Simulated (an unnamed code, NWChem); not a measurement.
# The cost of calculations on BSiH4OCl

BSiH4OCl (SMILES OB([SiH3])Cl) has 8 atoms, and is taken here as neutral and with spin multiplicity 1. A run at the CCSD(T)/def2-TZVPP level (202 basis functions) needed 57 s in the unnamed code, on 2 threads of an Arm Neoverse V2. Every run below took under a minute.

Neighbour distances include: B–Cl 1.78 Å, B–Si 2.02 Å, B–O 1.34 Å, Si–H 1.49 Å. Single points, computed with the unnamed code. Each one ran with 2 threads of an Arm Neoverse V2.

| Method | Basis | Energy (hartree) | Correlation energy (hartree) | HOMO–LUMO gap (eV) | Dipole (D) | Wall time | Notes |
| --- | --- | --- | --- | --- | --- | --- | --- |
| BLYP-D4 | def2-TZVPP (202 functions) | −852.29737 | – | 5.19 | – | 2.4 s |  |
| revPBE-D4 | def2-TZVPP (202 functions) | −852.15870 | – | 5.18 | – | 2.4 s |  |
| B97M-V | def2-TZVPP (202 functions) | −852.11536 | – | 5.72 | – | 11 s |  |
| r²SCAN-D4 | def2-TZVPP (202 functions) | −852.20934 | – | 5.67 | 1.36 | 6.0 s | also forces |
| HSE06-D4 | def2-TZVPP (202 functions) | −851.91336 | – | 6.55 | – | 3.5 s |  |
| PBE0-D4 | def2-TZVPP (202 functions) | −851.93340 | – | 7.33 | – | 3.3 s |  |
| ωB97X-V | def2-TZVPP (202 functions) | −852.17494 | – | 11.91 | – | 8.5 s |  |
| PBE-QIDH | def2-TZVPP (202 functions) | −851.74604 | – | – | – | 4.4 s | 12 frozen orbitals |
| MP2 | def2-QZVPP (374 functions) | −851.19564 | −0.70730 | – | – | 19 s | 12 frozen orbitals |
| RPA@PBE | def2-TZVPP (202 functions) | −851.51415 | −1.10413 | – | – | 5.5 s | 12 frozen orbitals |
| CCSD(T) | def2-TZVPP (202 functions) | −851.18719 | −0.72516 | – | – | 57 s | 12 frozen orbitals |

On like hardware and at like settings, PBE-QIDH/def2-TZVPP took about 1.8 times as long as BLYP-D4/def2-TZVPP, RPA@PBE/def2-TZVPP about 2.3 times and CCSD(T)/def2-TZVPP about 24 times. No ratio to BLYP-D4/def2-TZVPP is drawn for r²SCAN-D4/def2-TZVPP or MP2/def2-QZVPP, since the runs differ in settings.

Neighbour distances include: B–Cl 1.78 Å, B–Si 2.02 Å, B–O 1.34 Å, Si–H 1.49 Å. Single points with forces, computed with NWChem 7.3.0. Each run used 1 thread of an Intel Xeon 6975P-C (Granite Rapids).

| Method | Basis | Energy (hartree) | HOMO–LUMO gap (eV) | Dipole (D) | Notes |
| --- | --- | --- | --- | --- | --- |
| BLYP | def2-SVP (84 functions) | −851.89560 | 5.29 | 1.70 |  |
| B3LYP | 6-31G* (76 functions) | −852.25060 | 7.13 | 1.55 | Cartesian functions |

The CCSD(T)/def2-TZVPP run was launched with `dft run in.yaml --threads 2 --pin off --events-out ev --progress --plain --max-ram 4352MiB`.

Times are wall-clock times, each measured once on a shared host, where other jobs can slow it. The times of the unnamed code are those of a development build of December 2026. Unless noted, its times include a search for a lower state from other starts. Results belong to these settings; their convergence is not shown here.
